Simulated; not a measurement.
Si2HBr: results and run times by method

Si2HBr (SMILES [SiH]#[Si]Br) has 4 atoms, and is taken here as neutral and with spin multiplicity 1. A geometry optimisation at the PBE0-D4/def2-TZVP level (128 basis functions) took 26 s, on 2 threads of an Arm Neoverse V1.

Neighbour distances: Si–Br 2.42 Å, Si–Si 2.28 Å, Si–H 1.52 Å. Single points, computed with an electronic-structure code. Hardware for each run: 1 thread of an Intel Xeon Platinum 8259CL (Cascade Lake).

Method     Basis                    Energy (hartree)  HOMO–LUMO gap (eV)  Wall time  Notes
r²SCAN-D4  def2-SVP (73 functions)  −3153.11482       1.14                1.8 s      no search from other starts
HF         STO-3G (37 functions)    −3116.36813       –                   0.34 s

No cost ratio is given, since the runs differ in settings.

Neighbour distances at the start: Si–Br 2.52 Å, Si–Si 2.17 Å, Si–H 1.49 Å. Geometry optimisation, run with an electronic-structure code. Settings: def2-TZVP (128 functions). PBE0-D4 took 26 s on 2 threads of an Arm Neoverse V1. Result: energy −3153.16228 hartree, dipole 1.27 D.

The PBE0-D4/def2-TZVP run was launched with:
    dft run in.yaml --threads 2 --pin off --events-out ev --progress --plain --max-ram 4352MiB

Each time is the wall time of a single run on a host shared with other jobs, which makes it rough. The program was a development build of December 2026, and later builds may differ in speed. Unless noted, its times include a search for a lower state from other starts. Results belong to these settings; their convergence is not shown here.
